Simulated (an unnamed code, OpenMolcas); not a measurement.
# C2H7AlO at 10 levels of theory: results, times and hardware

C2H7AlO (SMILES [CH3][Al]([CH3])[OH]) has 11 atoms, and is taken here as neutral and with spin multiplicity 3, which need not be its ground state. A run at the CCSD(T)/cc-pVDZ level (95 basis functions) took 2.6 min in the unnamed code, on 1 thread of an Arm Neoverse V2.

Neighbour distances: Al–O 1.70 Å, Al–C 1.95 Å, O–H 0.96 Å, C–H 1.09 to 1.10 Å. Single points, run with the unnamed code. Settings: cc-pVDZ (95 functions); unrestricted. Hardware for each run: 1 thread of an Arm Neoverse V2.

| Method | Energy (hartree) | Correlation energy (hartree) | Wall time | Notes |
| --- | --- | --- | --- | --- |
| PBE | −397.59993 | – | 25 s |  |
| revPBE | −397.83592 | – | 24 s |  |
| r²SCAN | −397.82197 | – | 42 s |  |
| HF | −396.43067 | – | 27 s |  |
| B3LYP | −397.95246 | – | 22 s |  |
| PBE0 | −397.63187 | – | 22 s |  |
| ωB97M-V | −397.81378 | – | 2.8 min |  |
| B2PLYP | −397.63236 | – | 32 s | 8 frozen orbitals |
| MP2 | −396.96479 | −0.53413 | 26 s | 8 frozen orbitals |
| CCSD(T) | −397.03823 | −0.60757 | 2.6 min | 8 frozen orbitals |

No ratio to PBE is drawn for the higher levels, because of different settings or searches for a lower state. MP2 gives 88 % of the correlation energy of CCSD(T). The T1 diagnostic reaches 0.059, so coupled cluster is less dependable here than usual.

The geometry is the same as above. Single points, run with OpenMolcas 26.06. Settings: cc-pVDZ (95 functions); unrestricted. Hardware for each run: 1 thread of an Intel Xeon Platinum 8259CL (Cascade Lake).

| Method | Energy (hartree) | Dipole (D) |
| --- | --- | --- |
| PBE | −397.59993 | 2.11 |
| r²SCAN | −397.82199 | 2.35 |
| HF | −396.43067 | 5.78 |
| PBE0 | −397.63187 | 2.64 |

The CCSD(T) run was launched with `dft run input.yaml --threads 1 --pin off --max-ram 3480MiB --events-out events.jsonl --progress --plain --runs-dir runs`.

Each time is the wall time of a single run on a shared host, where other jobs can slow it. The times of the unnamed code are those of a development build of December 2026. Unless noted, its times include a search for a lower state from other starts. Results belong to these settings; their convergence is not shown here.
